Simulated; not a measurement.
# C3H10Si at 12 levels of theory: results, times and hardware

C3H10Si has 14 atoms, and is taken here as neutral and with spin multiplicity 1. A run at the CCSD(T)/def2-TZVPP level (275 basis functions) took 2.9 min, on 4 threads of an Arm Neoverse V2. Every run below took under five minutes.

Neighbour distances: Si–C 2.20 Å, C–C 1.40 to 1.50 Å, Si–H 1.49 to 1.61 Å, C–H 1.08 to 1.10 Å. The geometry comes from a search for a transition state. Single points, computed with an electronic-structure code. Each one ran with 4 threads of an Arm Neoverse V2.

| Method | Basis | Energy (hartree) | Correlation energy (hartree) | HOMO–LUMO gap (eV) | Wall time | Notes |
| --- | --- | --- | --- | --- | --- | --- |
| LDA | def2-TZVPP (275 functions) | −407.43122 | – | – | 1.5 s |  |
| PBE-D4 | def2-TZVPP (275 functions) | −409.43809 | – | – | 2.4 s |  |
| B97M-V | def2-TZVPP (275 functions) | −409.68504 | – | – | 11 s |  |
| r²SCAN-D4 | def2-TZVPP (275 functions) | −409.65173 | – | – | 4.9 s |  |
| HF | STO-3G (34 functions) | −403.39964 | – | – | 0.10 s |  |
| B3LYP-D4 | def2-TZVPP (275 functions) | −409.80002 | – | – | 3.0 s |  |
| PBE0-D4 | def2-TZVPP (275 functions) | −409.48535 | – | 5.61 | 3.2 s |  |
| ωB97M-V | def2-TZVPP (275 functions) | −409.64109 | – | – | 9.5 s |  |
| PBE-QIDH | def2-TZVPP (275 functions) | −409.37217 | – | – | 7.5 s | 8 frozen orbitals |
| MP2 | def2-QZVPP (541 functions) | −409.00368 | −0.73695 | – | 33 s | 8 frozen orbitals |
| RPA@PBE | def2-TZVPP (275 functions) | −409.42269 | −1.22034 | – | 6.5 s | 8 frozen orbitals |
| CCSD(T) | def2-TZVPP (275 functions) | −409.03254 | −0.78066 | – | 2.9 min | 8 frozen orbitals |

With matching settings and hardware, PBE-QIDH/def2-TZVPP took about 3.2 times as long as PBE-D4/def2-TZVPP, RPA@PBE/def2-TZVPP about 2.8 times and CCSD(T)/def2-TZVPP about 75 times. No ratio to PBE-D4/def2-TZVPP is drawn for MP2/def2-QZVPP, since the runs differ in settings.

The CCSD(T)/def2-TZVPP run was launched with `dft run in.yaml --threads 4 --pin off --events-out ev --progress --plain --max-ram 9574MiB`.

Times are wall-clock times, each measured once on a host shared with other jobs, which makes it rough. The times of the program are those of a development build of December 2026. Unless noted, its times include a search for a lower state from other starts. Results belong to these settings; their convergence is not shown here.
